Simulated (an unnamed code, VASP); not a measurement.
# Ca4Ge2N at 2 levels of theory: results, times and hardware

The system is a crystal of composition Ca4Ge2N. A run at the r²SCAN level (7 atoms, 6×6×6 k mesh) finished in 19 min in VASP, with 1 MPI rank on an Intel Xeon.

Starting cell: 7 atoms, space group P-62m, edges of 6.308, 6.308 and 4.890 Å, angles of 90°, 90° and 120°, 24.07 Å³ per atom. Relaxation of cell and atoms, run with the unnamed code. Settings: plane waves to 420 eV with PAW; a 6×6×6 k mesh; no spin polarisation; PBE. Result: relaxed volume 24.07 Å³/atom, no gap.

Another cell: 7 atoms, space group P-62m, edges of 6.311, 6.311 and 4.884 Å, angles of 90°, 90° and 120°, 24.07 Å³ per atom. Single point with forces, stress and fields on a grid, computed with VASP 6.6.1. Settings: plane waves to 660 eV with PAW (Ca_sv, Ge_d, N); a 6×6×6 k mesh; no spin polarisation. r²SCAN took 19 min with 1 MPI rank on an Intel Xeon. Result: no gap, pressure −0.5 GPa, largest force 0.073 eV/Å.

The time of r²SCAN includes a first step with PBE, which took 6.3 min.

Each step of the r²SCAN run was launched with `mpirun -np 1 vasp_std > vasp.out`.

Each time is the wall time of a single run on a shared host, where other jobs can slow it. Results belong to these settings; their convergence is not shown here.
